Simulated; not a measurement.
# Timings for C4N4O4Ti: PBE, PBE0 and more

C4N4O4Ti has 13 atoms, and is taken here as neutral and with spin multiplicity 3, which need not be its ground state. A run at the PBE0-D4/def2-TZVP level (417 basis functions) needed 11 s, on one NVIDIA H100 GPU and 2 threads of an AMD EPYC 7R13 (Zen 3).

Neighbour distances: Ti–N 1.87 Å, C–O 1.18 Å, C–N 1.22 Å. Single points, run with an electronic-structure code. Settings: def2-TZVP (417 functions); unrestricted; no search from other starts; density fitting. Each one ran with one NVIDIA H100 GPU and 2 threads of an AMD EPYC 7R13 (Zen 3).

| Method | Energy (hartree) | Wall time | Notes |
| --- | --- | --- | --- |
| PBE-D4 | −1521.29254 | 6.5 s | started from an earlier run |
| r²SCAN-D4 | −1521.84183 | 9.0 s | started from an earlier run |
| PBE0-D4 | −1521.23863 | 11 s |  |

No ratio to PBE-D4 is drawn for r²SCAN-D4 or PBE0-D4, because of different settings or a start from an earlier run.

The PBE0-D4 run was launched with `dft run in.yaml --threads 2 --pin off --events-out ev --progress --plain --max-ram 22528MiB --backend cuda --devices 0, --max-vram 18GiB`.

Each time is the wall time of a single run on a host shared with other jobs, which makes it rough. Other jobs may have used the GPU too. The program was a development build of December 2026, and later builds may differ in speed. The results hold for the settings shown, and need not be converged.
